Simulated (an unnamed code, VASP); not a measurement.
# The cost of calculations on Si8O14F

The system is a supercell of composition Si8O14F. A relaxation of the atoms at the r²SCAN level (23 atoms, 2×2×3 k mesh) took 5.2 min in the unnamed code, on 4 threads of an Arm Neoverse V1.

Starting cell: 23 atoms, edges of 5.908, 5.908 and 5.331 Å, angles of 90°, 8.09 Å³ per atom. Relaxation of the atoms, computed with the unnamed code. Settings: plane waves to 500 eV with PAW (an earlier set); a 2×2×3 k mesh; spin-polarised. r²SCAN took 5.2 min on 4 threads of an Arm Neoverse V1. Result: no gap.

Another structure of this composition: 23 atoms, edges of 5.886, 5.886 and 5.327 Å, angles of 90°, 8.02 Å³ per atom. Single point with forces, stress and populations, computed with VASP 6.6.1. Settings: plane waves to 520 eV with PAW (F, O, Si); a 2×2×2 k mesh; spin-polarised; PBE, with 1 MPI rank on an AMD EPYC (Zen 5). Result: no gap, pressure 13.3 GPa, largest force 0.081 eV/Å.

The r²SCAN run was launched with `dft run input.yaml --threads 4 --pin off --max-ram 10240MiB --backend cpu --events-out ev --progress --plain --runs-dir out`.

Each time is the wall time of a single run on a host shared with other jobs, which makes it rough. The unnamed code was a development build of December 2026, and later builds may differ in speed. The 2×2×2 and 2×2×3 meshes are coarse, and a denser one would cost more. Some runs may not have reached the lowest state. The results hold for the settings shown, and need not be converged.
